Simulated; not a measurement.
# LiAl at 14 levels of theory: results, times and hardware

LiAl has 2 atoms, and is taken here with a charge of +1 and with spin multiplicity 4, which need not be its ground state. A run at the full CI/aug-cc-pVTZ level (96 basis functions) needed 8.0 s, on 1 thread of an Intel Xeon at 2.8 GHz.

Neighbour distances: Li–Al 2.64 Å. Single points, computed with an electronic-structure code. Each run used 1 thread of an Intel Xeon at 2.8 GHz.

| Method | Basis | Energy (hartree) | Correlation energy (hartree) | Wall time | Notes |
| --- | --- | --- | --- | --- | --- |
| LDA | aug-cc-pVTZ (96 functions) | −248.34458 | – | 1.9 s | unrestricted |
| PBE | aug-cc-pVTZ (96 functions) | −249.38373 | – | 4.6 s | unrestricted |
| r²SCAN | aug-cc-pVTZ (96 functions) | −249.52574 | – | 7.5 s | unrestricted |
| HF | aug-cc-pVTZ (96 functions) | −249.05206 | – | 0.93 s | unrestricted |
| B3LYP | aug-cc-pVTZ (96 functions) | −249.56476 | – | 4.0 s | unrestricted |
| PBE0 | aug-cc-pVTZ (96 functions) | −249.41637 | – | 2.3 s | unrestricted |
| ωB97M-V | aug-cc-pVTZ (96 functions) | −249.50673 | – | 9.0 s | unrestricted |
| B2PLYP | aug-cc-pVTZ (96 functions) | −249.41314 | – | 3.2 s | 6 frozen orbitals; unrestricted |
| RPA@PBE | aug-cc-pVTZ (96 functions) | −249.11344 | −0.06883 | 7.0 s | 6 frozen orbitals; unrestricted |
| MRCISD+Q(3,6) | def2-mTZVP (30 functions) | −249.04535 | – | 1.9 s | frozen core; restricted open-shell |
| CCSD(T) | aug-cc-pVTZ (96 functions) | −249.06635 | −0.01429 | 3.2 s | 6 frozen orbitals; unrestricted |
| CCSDT | aug-cc-pVTZ (96 functions) | −249.06642 | −0.01435 | 32 s | 6 frozen orbitals; unrestricted |
| CCSDT(Q) | cc-pVTZ (64 functions) | −249.06588 | −0.01425 | 34 s | 6 frozen orbitals; unrestricted; also forces |
| full CI | aug-cc-pVTZ (96 functions) | −249.06632 | – | 8.0 s | 6 frozen orbitals; restricted open-shell |

No ratio to PBE/aug-cc-pVTZ is drawn for the higher levels, because of different settings or searches for a lower state.

The full CI/aug-cc-pVTZ run was launched with `dft run in.yaml --threads 1 --pin off --events-out ev --progress --plain --max-ram 2393MiB`.

Times are wall-clock times, each measured once on a host shared with other jobs, which makes it rough. The times of the program are those of a development build of December 2026. Unless noted, its times include a search for a lower state from other starts. The results hold for the settings shown, and need not be converged.
